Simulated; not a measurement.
# How long does CCSD(T) take for Sn2F?

Sn2F has 3 atoms, and is taken here with a charge of +1 and with spin multiplicity 3, which need not be its ground state. A run at the CCSD(T)/def2-TZVPP level (131 basis functions) took 14 s, on 4 threads of an Arm Neoverse V2, building on an earlier run. Every run below took under a minute.

Neighbour distances: Sn–Sn 2.92 Å, Sn–F 2.14 Å. Single points, computed with an electronic-structure code. Settings: unrestricted; no search from other starts; core potential; started from an earlier run. Each run used 4 threads of an Arm Neoverse V2.

| Method | Basis | Energy (hartree) | Correlation energy (hartree) | Wall time | Notes |
| --- | --- | --- | --- | --- | --- |
| PBE-D4 | def2-TZVP (131 functions) | −528.19514 | – | 1.5 s |  |
| r²SCAN-D4 | def2-TZVP (131 functions) | −528.40082 | – | 3.5 s |  |
| BHLYP-D4 | def2-TZVP (131 functions) | −528.10761 | – | 2.3 s |  |
| PBE0-D4 | def2-TZVP (131 functions) | −528.19627 | – | 2.1 s |  |
| ωB97X-V | def2-TZVP (131 functions) | −528.18557 | – | 13 s |  |
| B2PLYP | def2-TZVP (131 functions) | −527.81130 | – | 3.2 s | 9 frozen orbitals |
| MP2 | def2-TZVP (131 functions) | −526.81765 | −0.81581 | 1.9 s | 9 frozen orbitals |
| RPA@PBE | def2-TZVP (131 functions) | −527.10327 | −1.15292 | 3.2 s | 9 frozen orbitals |
| CCSD(T) | def2-TZVPP (131 functions) | −526.82896 | −0.82713 | 14 s | 9 frozen orbitals |

No ratio to PBE-D4/def2-TZVP is drawn for the higher levels, because of different settings or a start from an earlier run.

The CCSD(T)/def2-TZVPP run was launched with `dft run in.yaml --threads 4 --pin off --events-out ev --progress --plain --max-ram 3916MiB`.

Each time is the wall time of a single run on a shared host, where other jobs can slow it. The times of the program are those of a development build of December 2026. Results belong to these settings; their convergence is not shown here.
